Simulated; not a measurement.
# Timings for C4H7NO2: r²SCAN, CCSD(T) and more

C4H7NO2 (SMILES NC1OCC1C=O) has 14 atoms, and is taken here as neutral and with spin multiplicity 1. A run at the CCSD(T)/def2-SVP level (133 basis functions) finished in 28 s, on 2 threads of an Intel Xeon Platinum 8488C (Sapphire Rapids). Every run below took under a minute.

Neighbour distances include: C–O 1.21 to 1.45 Å, C–N 1.41 Å, C–C 1.51 to 1.56 Å, N–H 1.02 Å. Single points, computed with an electronic-structure code. Each run used 2 threads of an Intel Xeon Platinum 8488C (Sapphire Rapids).

| Method | Basis | Energy (hartree) | Correlation energy (hartree) | Wall time | Notes |
| --- | --- | --- | --- | --- | --- |
| MP2 | def2-TZVPP (315 functions) | −361.14376 | −1.32681 | 11 s | 7 frozen orbitals |
| CCSD(T) | def2-SVP (133 functions) | −360.55111 | −1.15404 | 28 s | 7 frozen orbitals |

No ratio is drawn from the two times, since the runs differ in settings.

Another geometry was used too. Neighbour distances include: C–O 1.20 to 1.44 Å, C–N 1.42 Å, C–C 1.50 to 1.55 Å, N–H 1.01 to 1.02 Å. Single point, computed with an electronic-structure code. Settings: def2-SVP (133 functions); no search from other starts. r²SCAN-D4 took 2.1 s on 2 threads of an Intel Xeon Platinum 8488C (Sapphire Rapids). Result: energy −361.31896 hartree, HOMO–LUMO gap 4.19 eV.

The CCSD(T)/def2-SVP run was launched with `dft run input.yaml --threads 2 --pin off --max-ram 5220MiB --events-out events.jsonl --progress --plain --runs-dir runs`.

Each time is the wall time of a single run on a host shared with other jobs, which makes it rough. The times of the program are those of a development build of December 2026. Unless noted, its times include a search for a lower state from other starts. Results belong to these settings; their convergence is not shown here.
